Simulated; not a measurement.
# What PBE and CCSD(T) cost for C2H5NSSi

C2H5NSSi (SMILES C1=N[SiH2]CS1) has 10 atoms, and is taken here as neutral and with spin multiplicity 1. A run at the CCSD(T)/def2-TZVPP level (247 basis functions) needed 1.9 min, on 4 threads of an Arm Neoverse V1. Every run below took under five minutes.

Neighbour distances include: C–S 1.77 to 1.81 Å, Si–N 1.74 Å, Si–C 1.90 Å, C–N 1.26 Å. Single points, run with an electronic-structure code. Each run used 4 threads of an Arm Neoverse V1.

| Method | Basis | Energy (hartree) | Correlation energy (hartree) | HOMO–LUMO gap (eV) | Dipole (D) | Wall time | Notes |
| --- | --- | --- | --- | --- | --- | --- | --- |
| PBE-D4 | def2-TZVPP (247 functions) | −821.26608 | – | 4.17 | 1.60 | 2.6 s | also forces |
| r²SCAN-D4 | def2-TZVPP (247 functions) | −821.61749 | – | 4.59 | 1.62 | 4.9 s | also forces |
| PBE0-D4 | def2-TZVPP (247 functions) | −821.33323 | – | 6.29 | – | 3.1 s |  |
| ωB97M-V | def2-TZVPP (247 functions) | −821.64691 | – | 10.57 | 1.59 | 12 s | also forces |
| ωB97X-V | def2-TZVPP (247 functions) | −821.59702 | – | 10.81 | – | 8.0 s |  |
| B2PLYP | def2-TZVPP (247 functions) | −821.38299 | – | – | – | 6.0 s | 13 frozen orbitals |
| MP2 | def2-QZVPP (461 functions) | −820.54645 | −0.87550 | – | – | 23 s | 13 frozen orbitals |
| CCSD(T) | def2-TZVPP (247 functions) | −820.54441 | −0.89981 | – | – | 1.9 min | 13 frozen orbitals |

With matching settings and hardware, r²SCAN-D4/def2-TZVPP took about 1.9 times as long as PBE-D4/def2-TZVPP, and ωB97M-V/def2-TZVPP about 4.6 times. No ratio to PBE-D4/def2-TZVPP is drawn for the other higher levels, since the runs differ in settings.

The CCSD(T)/def2-TZVPP run was launched with `dft run in.yaml --threads 4 --pin off --events-out ev --progress --plain --max-ram 10444MiB`.

Times are wall-clock times, each measured once on a shared host, where other jobs can slow it. The times of the program are those of a development build of December 2026. Unless noted, its times include a search for a lower state from other starts. The results hold for the settings shown, and need not be converged.
